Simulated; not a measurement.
# Timings for LiP: PBE and r²SCAN

The system is a crystal of composition LiP. A relaxation of cell and atoms at the r²SCAN level (2 atoms, 6×6×6 k mesh) needed 12 s, on 1 thread of an Arm Neoverse V1. Every run below took under a minute.

Starting cell: 2 atoms, space group F-43m, edges of 3.599 Å, angles of 60°, 16.49 Å³ per atom. Relaxations of cell and atoms, run with an electronic-structure code. Settings: a 6×6×6 k mesh; no spin polarisation.

| Method | Basis | Relaxed volume (Å³/atom) | Gap (eV) | Wall time | Hardware |
| --- | --- | --- | --- | --- | --- |
| PBE | PAW, 420 eV | 20.93 | none | 2.8 s | 1 thread, AMD EPYC 7B13 (Zen 3) |
| r²SCAN | PAW, 500 eV | 21.17 | none | 12 s | 1 thread, Arm Neoverse V1 |

No cost ratio is given, since the runs differ in hardware and settings.

The r²SCAN run was launched with `dft run input.yaml --threads 1 --pin off --max-ram 3072MiB --backend cpu --events-out ev --progress --plain --runs-dir out`.

Each time is the wall time of a single run on a host shared with other jobs, which makes it rough. The program was a development build of December 2026, and later builds may differ in speed. The results hold for the settings shown, and need not be converged.
